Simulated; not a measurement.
# How long does CCSD(T) take for Sn3F6?

Sn3F6 has 9 atoms, and is taken here as neutral and with spin multiplicity 1. A run at the CCSD(T)/def2-SVP level (162 basis functions) finished in 3.0 min, on 4 threads of an Arm Neoverse V1, building on an earlier run.

Neighbour distances: Sn–F 2.20 Å. Single points, computed with an electronic-structure code. Settings: no search from other starts. Each one ran with 4 threads of an Arm Neoverse V1.

| Method | Basis | Energy (hartree) | Correlation energy (hartree) | HOMO–LUMO gap (eV) | Wall time | Notes |
| --- | --- | --- | --- | --- | --- | --- |
| BLYP-D4 | def2-TZVP (336 functions) | −1242.48681 | – | 4.69 | 7.0 s | core potential; started from an earlier run |
| PBE-D4 | def2-TZVP (336 functions) | −1242.07858 | – | 4.69 | 11 s | core potential; started from an earlier run |
| r²SCAN-D4 | def2-TZVP (336 functions) | −1242.63469 | – | 5.25 | 16 s | core potential; started from an earlier run |
| HF | STO-3G (111 functions) | −18478.27860 | – | 11.51 | 2.6 s |  |
| B3LYP-D4 | def2-TZVP (336 functions) | −1242.86216 | – | 6.20 | 15 s | core potential; started from an earlier run |
| PBE0-D4 | def2-TZVP (336 functions) | −1242.06526 | – | 6.58 | 24 s | core potential; started from an earlier run |
| PBE-QIDH | def2-TZVP (336 functions) | −1241.38366 | – | – | 96 s | 18 frozen orbitals; core potential; started from an earlier run; also forces |
| MP2 | def2-TZVP (336 functions) | −1239.75104 | −2.45866 | – | 26 s | 18 frozen orbitals; core potential; started from an earlier run |
| RPA@PBE | def2-TZVP (336 functions) | −1240.63638 | −3.51207 | – | 45 s | 18 frozen orbitals; core potential; started from an earlier run |
| CCSD(T) | def2-SVP (162 functions) | −1237.99789 | −1.46870 | – | 3.0 min | 18 frozen orbitals; core potential; started from an earlier run |

No ratio to PBE-D4/def2-TZVP is drawn for the higher levels, because of different settings or a start from an earlier run.

The CCSD(T)/def2-SVP run was launched with `dft run in.yaml --threads 4 --pin off --events-out ev --progress --plain --max-ram 4787MiB`.

Each time is the wall time of a single run on a shared host, where other jobs can slow it. The times of the program are those of a development build of December 2026. The results hold for the settings shown, and need not be converged.
